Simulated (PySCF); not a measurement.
# What ωB97X-D and PBE0 cost for C4H7O2P

C4H7O2P has 14 atoms, and is taken here as neutral and with spin multiplicity 1. An NMR calculation at the PBE0/pcSseg-1 level (161 basis functions) needed 24 s in PySCF, on 1 thread of an Intel Xeon Platinum 8488C (Sapphire Rapids). Every run below took under a minute.

Neighbour distances include: P–O 1.55 to 1.60 Å, C–P 1.77 to 1.86 Å, C–C 1.32 to 1.50 Å, O–H 1.17 Å. No bond of normal length joins C4H4O2P, H, H and H, which come within 1.50 Å. TDDFT calculation with polarisability and fields on a grid, run with PySCF 2.14.0 (with in-house routines). Settings: def2-SVPD (206 functions); density fitting. ωB97X-D (5 singlets and 2 triplets) took 36 s on 1 thread of an Intel Xeon Platinum 8488C (Sapphire Rapids). Result: lowest singlet excitation 4.06 eV, HOMO–LUMO gap 9.38 eV.

The geometry is the same as above. NMR calculation with field gradients and fields on a grid, computed with PySCF 2.14.0 (with in-house routines). Settings: pcSseg-1 (161 functions); density fitting. PBE0 took 24 s on 1 thread of an Intel Xeon Platinum 8488C (Sapphire Rapids). Result: mean C shielding 91.8 ppm, mean H shielding 24.94 ppm, HOMO–LUMO gap 5.84 eV.

Each time is the wall time of a single run on a shared host, where other jobs can slow it. The results hold for the settings shown, and need not be converged.
